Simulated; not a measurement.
# InBSi2H3F at 2 levels of theory: results, times and hardware

InBSi2H3F has 8 atoms, and is taken here as neutral and with spin multiplicity 1. A run at the r²SCAN-D4/def2-SVP level (105 basis functions) finished in 2.3 s, on 2 threads of an Intel Xeon Platinum 8375C (Ice Lake). Every run below took under ten seconds.

Neighbour distances include: In–Si 2.92 Å, In–F 2.20 Å, B–Si 1.91 to 1.92 Å, Si–H 1.49 Å. Single points, run with an electronic-structure code. Each one ran with 2 threads of an Intel Xeon Platinum 8375C (Ice Lake).
- r²SCAN-D4 (def2-SVP, 105 functions; no search from other starts; core potential): 2.3 s; energy −895.23169 hartree, HOMO–LUMO gap 2.02 eV
- HF (STO-3G, 58 functions): 1.2 s; energy −6378.03660 hartree

No ratio is drawn from the two times, since the runs differ in settings.

The r²SCAN-D4/def2-SVP run was launched with `dft run input.yaml --threads 2 --pin off --max-ram 4350MiB --events-out events.jsonl --progress --plain --runs-dir runs`.

Times are wall-clock times, each measured once on a shared host, where other jobs can slow it. The times of the program are those of a development build of December 2026. Unless noted, its times include a search for a lower state from other starts. Results belong to these settings; their convergence is not shown here.
